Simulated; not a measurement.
# What PBE and CCSD(T) cost for Tl3Cl2

Tl3Cl2 has 5 atoms, and is taken here with a charge of +1 and with spin multiplicity 1. A run at the CCSD(T)/def2-SVP level (114 basis functions) took 5.5 s, on 4 threads of an Intel Xeon 6975P-C (Granite Rapids), building on an earlier run.

Neighbour distances: Tl–Cl 2.72 to 2.74 Å. No bond of normal length joins Tl2Cl and TlCl, which come within 3.09 Å. Single points, computed with an electronic-structure code. Settings: no search from other starts; core potential; started from an earlier run. Each one ran with 4 threads of an Intel Xeon 6975P-C (Granite Rapids).

| Method | Basis | Energy (hartree) | Correlation energy (hartree) | HOMO–LUMO gap (eV) | Wall time | Notes |
| --- | --- | --- | --- | --- | --- | --- |
| PBE-D4 | def2-TZVP (224 functions) | −1437.75987 | – | 3.61 | 1.7 s | also forces |
| r²SCAN-D4 | def2-TZVP (224 functions) | −1438.19384 | – | 4.18 | 2.5 s |  |
| PBE0-D4 | def2-TZVP (224 functions) | −1437.71456 | – | 5.32 | 2.7 s |  |
| ωB97M-V | def2-TZVP (224 functions) | −1437.72756 | – | 8.84 | 6.0 s |  |
| B2PLYP | def2-TZVP (224 functions) | −1437.08316 | – | – | 4.2 s | 22 frozen orbitals |
| CCSD(T) | def2-SVP (114 functions) | −1433.82887 | −0.51534 | – | 5.5 s | 22 frozen orbitals |

No ratio to PBE-D4/def2-TZVP is drawn for the higher levels, since the runs differ in settings.

The CCSD(T)/def2-SVP run was launched with `dft run in.yaml --threads 4 --pin off --events-out ev --progress --plain --max-ram 8704MiB`.

Times are wall-clock times, each measured once on a shared host, where other jobs can slow it. The program was a development build of December 2026, and later builds may differ in speed. The results hold for the settings shown, and need not be converged.
